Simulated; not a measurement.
What HF and r²SCAN cost for C3H6FGaO

C3H6FGaO has 12 atoms, and is taken here as neutral and with spin multiplicity 1. A run at the r²SCAN-D4/def2-SVP level (132 basis functions) finished in 5.4 s, on 2 threads of an AMD EPYC (Zen 3). Every run below took under ten seconds.

Neighbour distances include: Ga–O 1.73 Å, Ga–C 2.07 Å, C–F 1.40 Å, C–O 1.36 Å. Single points, computed with an electronic-structure code. Hardware for each run: 2 threads of an AMD EPYC (Zen 3).

Method     Basis                     Energy (hartree)  HOMO–LUMO gap (eV)  Wall time  Notes
r²SCAN-D4  def2-SVP (132 functions)  −2217.17946       3.87                5.4 s      no search from other starts
HF         STO-3G (49 functions)     −2188.41565       –                   0.96 s

No ratio is drawn from the two times, since the runs differ in settings.

The r²SCAN-D4/def2-SVP run was launched with:
    dft run input.yaml --threads 2 --pin off --max-ram 5220MiB --events-out events.jsonl --progress --plain --runs-dir runs

Each time is the wall time of a single run on a shared host, where other jobs can slow it. The program was a development build of December 2026, and later builds may differ in speed. Unless noted, its times include a search for a lower state from other starts. The results hold for the settings shown, and need not be converged.
